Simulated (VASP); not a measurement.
# How long does r²SCAN take for Ni2Al?

The system is a crystal of composition Ni2Al. A run at the r²SCAN level (6 atoms, 10×10×10 k mesh) needed 15 min in VASP, with 1 MPI rank on an Intel Xeon.

Cell: 6 atoms, space group Cmcm, edges of 4.441, 4.441 and 4.157 Å, angles of 90°, 90° and 58.8°, 11.69 Å³ per atom. Single points with forces and stress, computed with VASP 6.6.1. Settings: a 10×10×10 k mesh; no spin polarisation.
- PBE (plane waves to 520 eV with PAW (Al, Ni); also fields on a grid): 3.6 min with 1 MPI rank on an Intel Xeon 6975P-C (Granite Rapids); no gap, pressure 0.1 GPa, largest force 0.013 eV/Å
- PBEsol (plane waves to 600 eV with PAW (Al, Ni); also fields on a grid): 6.0 min with 1 MPI rank on an Intel Xeon; no gap, pressure −6.5 GPa, largest force 0.074 eV/Å
- r²SCAN (plane waves to 520 eV with PAW (Al, Ni)): 15 min with 1 MPI rank on an Intel Xeon; no gap, pressure −5.9 GPa, largest force 0.039 eV/Å

No ratio to PBE is drawn for r²SCAN, since the runs differ in hardware and settings. The time of r²SCAN includes a first step with PBE, which took 3.1 min. A busy host probably lengthened the run of PBE.

Each step of the r²SCAN run was launched with `mpirun -np 1 vasp_std > vasp.out`.

Times are wall-clock times, each measured once on a shared host, where other jobs can slow it. Results belong to these settings; their convergence is not shown here.
